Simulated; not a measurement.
# C5H7NOSi: results and run times by method

C5H7NOSi (SMILES NC1=C[SiH](C=O)C=C1) has 15 atoms, and is taken here as neutral and with spin multiplicity 1. A run at the r²SCAN-D4/def2-SVP level (151 basis functions) took 4.5 s, on 2 threads of an Arm Neoverse V2. Every run below took under ten seconds.

Neighbour distances include: Si–C 1.86 to 1.92 Å, C–O 1.20 Å, C–N 1.37 Å, C–C 1.33 to 1.46 Å. Single points, run with an electronic-structure code. Each run used 2 threads of an Arm Neoverse V2.

| Method | Basis | Energy (hartree) | HOMO–LUMO gap (eV) | Wall time | Notes |
| --- | --- | --- | --- | --- | --- |
| r²SCAN-D4 | def2-SVP (151 functions) | −613.62283 | 2.91 | 4.5 s | no search from other starts |
| HF | STO-3G (51 functions) | −604.20432 | – | 0.36 s |  |

No cost ratio is given, since the runs differ in settings.

The r²SCAN-D4/def2-SVP run was launched with `dft run input.yaml --threads 2 --pin off --max-ram 5220MiB --events-out events.jsonl --progress --plain --runs-dir runs`.

Times are wall-clock times, each measured once on a host shared with other jobs, which makes it rough. The times of the program are those of a development build of December 2026. Unless noted, its times include a search for a lower state from other starts. The results hold for the settings shown, and need not be converged.
